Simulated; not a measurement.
How long does r²SCAN take for Si2H3ClF?

Si2H3ClF (SMILES Cl.F[Si][SiH2]) has 7 atoms, and is taken here as neutral and with spin multiplicity 2. A run at the r²SCAN-D4/def2-SVP level (83 basis functions) finished in 2.6 s, on 1 thread of an Intel Xeon 6975P-C (Granite Rapids). Every run below took under ten seconds.

Neighbour distances: Si–Si 2.21 Å, Si–F 1.67 Å, Cl–H 1.28 Å, Si–H 1.48 Å. No bond of normal length joins HCl and Si2H2F, which come within 3.39 Å. Single points, run with an electronic-structure code. Settings: unrestricted. Hardware for each run: 1 thread of an Intel Xeon 6975P-C (Granite Rapids).

Method     Basis                    Energy (hartree)  Wall time  Notes
r²SCAN-D4  def2-SVP (83 functions)  −1140.24969       2.6 s      no search from other starts
HF         STO-3G (35 functions)    −1125.43792       0.32 s

No ratio is drawn from the two times, since the runs differ in settings.

The r²SCAN-D4/def2-SVP run was launched with:
    dft run input.yaml --threads 1 --pin off --max-ram 2610MiB --events-out events.jsonl --progress --plain --runs-dir runs

Times are wall-clock times, each measured once on a shared host, where other jobs can slow it. The program was a development build of December 2026, and later builds may differ in speed. Unless noted, its times include a search for a lower state from other starts. The results hold for the settings shown, and need not be converged.
